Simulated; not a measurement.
# C5H9BO: results and run times by method

C5H9BO (SMILES CC#CB(O)CC) has 16 atoms, and is taken here as neutral and with spin multiplicity 1. A run at the CCSD(T)/def2-SVP level (143 basis functions) finished in 20 s, on 4 threads of an Arm Neoverse V2. Every run below took under a minute.

Neighbour distances include: B–O 1.36 Å, C–C 1.22 to 1.52 Å, B–C 1.54 to 1.57 Å, O–H 0.96 Å. Single points, computed with an electronic-structure code. Each one ran with 4 threads of an Arm Neoverse V2.
- MP2 (def2-TZVPP, 343 functions; 7 frozen orbitals): 5.7 s; energy −295.42614 hartree, correlation energy −1.15830 hartree
- CCSD(T) (def2-SVP, 143 functions; 7 frozen orbitals): 20 s; energy −294.97727 hartree, correlation energy −1.04034 hartree

No cost ratio is given, since the runs differ in settings.

Another geometry was used too. Neighbour distances include: B–O 1.34 Å, C–C 1.21 to 1.53 Å, B–C 1.53 to 1.60 Å, O–H 0.96 Å. Single point, run with an electronic-structure code. Settings: def2-SVP (143 functions); no search from other starts. r²SCAN-D4 took 1.4 s on 4 threads of an Arm Neoverse V2. Result: energy −295.64168 hartree.

The CCSD(T)/def2-SVP run was launched with `dft run input.yaml --threads 4 --pin off --max-ram 7830MiB --events-out events.jsonl --progress --plain --runs-dir runs`.

Times are wall-clock times, each measured once on a shared host, where other jobs can slow it. The program was a development build of December 2026, and later builds may differ in speed. Unless noted, its times include a search for a lower state from other starts. The results hold for the settings shown, and need not be converged.
